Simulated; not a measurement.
# LaAlAs2 at 2 levels of theory: results, times and hardware

The system is a crystal of composition LaAlAs2. A run at the HSE06 level (4 atoms, 4×4×4 k mesh) needed 57 s, on 4 threads of an Arm Neoverse N1. Every run below took under a minute.

Cell: 4 atoms, space group R-3m, edges of 6.871 Å, angles of 34.7°, 23.51 Å³ per atom. Single points with forces, stress and fields on a grid, computed with an electronic-structure code. Settings: no spin polarisation. Hardware for each run: 4 threads of an Arm Neoverse N1.

| Method | Basis | k mesh | Gap (eV) | Pressure (GPa) | Largest force (eV/Å) | Wall time |
| --- | --- | --- | --- | --- | --- | --- |
| r²SCAN | PAW, 500 eV | 6×6×6 | none | 0.0 | 0.005 | 8.7 s |
| HSE06 | PAW, 420 eV | 4×4×4 | none | −0.8 | 0.126 | 57 s |

No ratio is drawn from the two times, since the runs differ in settings.

The HSE06 run was launched with `dft run input.yaml --threads 4 --pin off --max-ram 3686MiB --backend cpu --events-out ev --progress --plain --runs-dir out`.

Times are wall-clock times, each measured once on a shared host, where other jobs can slow it. The program was a development build of December 2026, and later builds may differ in speed. The 4×4×4 mesh is coarse, and a denser one would cost more. Results belong to these settings; their convergence is not shown here.
